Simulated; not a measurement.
# C3H3F3S at 3 levels of theory: results, times and hardware

C3H3F3S (SMILES C=C(S)C(F)(F)F) has 10 atoms, and is taken here as neutral and with spin multiplicity 1. A run at the CCSD(T)/def2-SVP level (117 basis functions) needed 21 s, on 2 threads of an Intel Xeon Platinum 8259CL (Cascade Lake).

Neighbour distances include: C–S 1.77 Å, C–F 1.34 Å, C–C 1.34 to 1.51 Å, S–H 1.35 Å. Single points, computed with an electronic-structure code. Hardware for each run: 2 threads of an Intel Xeon Platinum 8259CL (Cascade Lake).

| Method | Basis | Energy (hartree) | Correlation energy (hartree) | Wall time | Notes |
| --- | --- | --- | --- | --- | --- |
| MP2 | def2-TZVPP (270 functions) | −812.76304 | −1.39491 | 11 s | 11 frozen orbitals |
| CCSD(T) | def2-SVP (117 functions) | −811.87156 | −1.14650 | 21 s | 11 frozen orbitals |

No ratio is drawn from the two times, since the runs differ in settings.

Another geometry was used too. Neighbour distances include: C–S 1.76 Å, C–F 1.34 Å, C–C 1.33 to 1.51 Å, S–H 1.33 Å. Single point, run with an electronic-structure code. Settings: def2-SVP (117 functions); no search from other starts. r²SCAN-D4 took 2.6 s on 2 threads of an Intel Xeon Platinum 8259CL (Cascade Lake). Result: energy −813.16983 hartree, HOMO–LUMO gap 4.67 eV.

The CCSD(T)/def2-SVP run was launched with `dft run input.yaml --threads 2 --pin off --max-ram 5220MiB --events-out events.jsonl --progress --plain --runs-dir runs`.

Times are wall-clock times, each measured once on a shared host, where other jobs can slow it. The times of the program are those of a development build of December 2026. Unless noted, its times include a search for a lower state from other starts. The results hold for the settings shown, and need not be converged.
